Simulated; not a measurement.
# LaZn4 at 2 levels of theory: results, times and hardware

The system is a crystal of composition LaZn4. A run at the r²SCAN level (5 atoms, 12×12×12 k mesh) needed 47 s, on 1 thread of an Intel Xeon 6975P-C (Granite Rapids).

Starting cell: 5 atoms, space group R-3m, edges of 5.468 Å, angles of 50.5°, 17.92 Å³ per atom. Relaxation of cell and atoms, computed with an electronic-structure code. Settings: plane waves to 420 eV with PAW; a 4×4×4 k mesh; no spin polarisation. PBE took 23 s on 1 thread of an Intel Xeon 6975P-C (Granite Rapids). Result: relaxed volume 20.35 Å³/atom, no gap.

Another cell: 5 atoms, space group R-3m, edges of 6.731 Å, angles of 37.6°, 20.36 Å³ per atom. Single point with forces and stress, computed with an electronic-structure code. Settings: plane waves to 500 eV with PAW; a 12×12×12 k mesh; no spin polarisation. r²SCAN took 47 s on 1 thread of an Intel Xeon 6975P-C (Granite Rapids). Result: no gap, pressure −1.9 GPa, largest force 0.250 eV/Å.

The r²SCAN run was launched with `dft run input.yaml --threads 1 --pin off --max-ram 2560MiB --backend cpu --events-out ev --progress --plain --runs-dir out`.

Each time is the wall time of a single run on a host shared with other jobs, which makes it rough. The program was a development build of December 2026, and later builds may differ in speed. The results hold for the settings shown, and need not be converged.
